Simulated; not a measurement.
# Timings for C5H8N2O: r²SCAN, CCSD(T) and more

C5H8N2O (SMILES N=CC1=C(O)NCC1) has 16 atoms, and is taken here as neutral and with spin multiplicity 1. A run at the CCSD(T)/def2-SVP level (152 basis functions) needed 77 s, on 2 threads of an Intel Xeon Platinum 8259CL (Cascade Lake). Every run below took under five minutes.

Neighbour distances include: C–O 1.34 Å, C–N 1.29 to 1.47 Å, C–C 1.37 to 1.54 Å, O–H 0.97 Å. Single points, run with an electronic-structure code. Each run used 2 threads of an Intel Xeon Platinum 8259CL (Cascade Lake).
- MP2 (def2-TZVPP, 360 functions; 8 frozen orbitals): 28 s; energy −379.32430 hartree, correlation energy −1.45358 hartree
- CCSD(T) (def2-SVP, 152 functions; 8 frozen orbitals): 77 s; energy −378.71662 hartree, correlation energy −1.27856 hartree

No cost ratio is given, since the runs differ in settings.

Another geometry was used too. Neighbour distances include: C–O 1.35 Å, C–N 1.27 to 1.45 Å, C–C 1.36 to 1.54 Å, O–H 0.97 Å. Single point, run with an electronic-structure code. Settings: def2-SVP (152 functions); no search from other starts. r²SCAN-D4 took 3.6 s on 2 threads of an Intel Xeon Platinum 8259CL (Cascade Lake). Result: energy −379.55326 hartree, HOMO–LUMO gap 3.79 eV.

The CCSD(T)/def2-SVP run was launched with `dft run input.yaml --threads 2 --pin off --max-ram 5220MiB --events-out events.jsonl --progress --plain --runs-dir runs`.

Each time is the wall time of a single run on a shared host, where other jobs can slow it. The program was a development build of December 2026, and later builds may differ in speed. Unless noted, its times include a search for a lower state from other starts. Results belong to these settings; their convergence is not shown here.
